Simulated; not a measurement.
# C2H3I at 2 levels of theory: results, times and hardware

C2H3I (SMILES [CH-]1C[I+]1) has 6 atoms, and is taken here as neutral and with spin multiplicity 1. A run at the r²SCAN-D4/def2-SVP level (69 basis functions) needed 2.1 s, on 2 threads of an Intel Xeon at 2.5 GHz (Skylake/Cascade Lake).

Neighbour distances: C–I 2.20 to 2.21 Å, C–C 1.46 Å, C–H 1.08 to 1.10 Å. Single points, computed with an electronic-structure code. Hardware for each run: 2 threads of an Intel Xeon at 2.5 GHz (Skylake/Cascade Lake).
- r²SCAN-D4 (def2-SVP, 69 functions; no search from other starts; core potential): 2.1 s; energy −375.57892 hartree
- HF (STO-3G, 40 functions): 1.1 s; energy −6927.07112 hartree

No cost ratio is given, since the runs differ in settings.

The r²SCAN-D4/def2-SVP run was launched with `dft run input.yaml --threads 2 --pin off --max-ram 4350MiB --events-out events.jsonl --progress --plain --runs-dir runs`.

Each time is the wall time of a single run on a host shared with other jobs, which makes it rough. The times of the program are those of a development build of December 2026. Unless noted, its times include a search for a lower state from other starts. Results belong to these settings; their convergence is not shown here.
